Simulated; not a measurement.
The cost of calculations on NaMgH

NaMgH has 3 atoms, and is taken here with a charge of +1 and with spin multiplicity 4, which need not be its ground state. A run at the CCSD(T)/def2-QZVPP level (151 basis functions) took 8.0 s, on 4 threads of an Arm Neoverse V1.

Neighbour distances: Na–Mg 3.21 Å, Mg–H 1.79 Å, Na–H 2.30 Å. Single points, computed with an electronic-structure code. Settings: def2-QZVPP (151 functions); unrestricted.

Method   Energy (hartree)  Correlation energy (hartree)  Wall time  Hardware                    Notes
BLYP     −362.56526        –                             10 s       1 thread, Arm Neoverse V1
PBE      −362.32369        –                             11 s       1 thread, Arm Neoverse V1
B97M-V   −362.47343        –                             35 s       1 thread, Arm Neoverse V1
r²SCAN   −362.51281        –                             19 s       1 thread, Arm Neoverse V1
HF       −361.70598        –                             7.0 s      1 thread, Arm Neoverse V1
B3LYP    −362.59412        –                             6.5 s      1 thread, Arm Neoverse V1
PBE0     −362.35926        –                             6.5 s      1 thread, Arm Neoverse V1
ωB97M-V  −362.51409        –                             28 s       1 thread, Arm Neoverse V1
B2PLYP   −362.32562        –                             10 s       1 thread, Arm Neoverse V1   10 frozen orbitals
CCSD(T)  −361.71499        −0.00900                      8.0 s      4 threads, Arm Neoverse V1  10 frozen orbitals

No ratio to PBE is drawn for the higher levels, because of different hardware or searches for a lower state.

The CCSD(T) run was launched with:
    dft run in.yaml --threads 4 --pin off --events-out ev --progress --plain --max-ram 9574MiB

Each time is the wall time of a single run on a host shared with other jobs, which makes it rough. The times of the program are those of a development build of December 2026. Unless noted, its times include a search for a lower state from other starts. The results hold for the settings shown, and need not be converged.
